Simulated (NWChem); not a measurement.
# Timings for C3H6B: HF, MP2 and more

C3H6B (SMILES [BH3-]C1=CC1) has 10 atoms, and is taken here with a charge of −1 and with spin multiplicity 1. A run at the MP2/def2-SVPD level (128 basis functions) finished in 73 s in NWChem, on 1 thread of an AMD EPYC 9R14 (Zen 4). Every run below took under five minutes.

Neighbour distances: C–C 1.31 to 1.53 Å, B–C 1.59 Å, C–H 1.07 to 1.10 Å, B–H 1.22 Å. Single points with forces, run with NWChem 7.3.0.
- HF (3-21G, 48 functions): 2.8 s on 1 thread of an Intel Xeon Platinum 8488C (Sapphire Rapids); energy −140.86045 hartree
- B3LYP (6-31G*, 72 functions; Cartesian functions): 37 s on 1 thread of an Intel Xeon Platinum 8488C (Sapphire Rapids); energy −142.70859 hartree, HOMO–LUMO gap 6.88 eV
- MP2 (def2-SVPD, 128 functions; 4 frozen orbitals): 73 s on 1 thread of an AMD EPYC 9R14 (Zen 4); energy −142.12236 hartree, correlation energy −0.54242 hartree

No ratio to HF/3-21G is drawn for B3LYP/6-31G* or MP2/def2-SVPD, since the runs differ in hardware or settings.

The MP2/def2-SVPD run was launched with `python run.py`.

Each time is the wall time of a single run on a shared host, where other jobs can slow it. The results hold for the settings shown, and need not be converged.
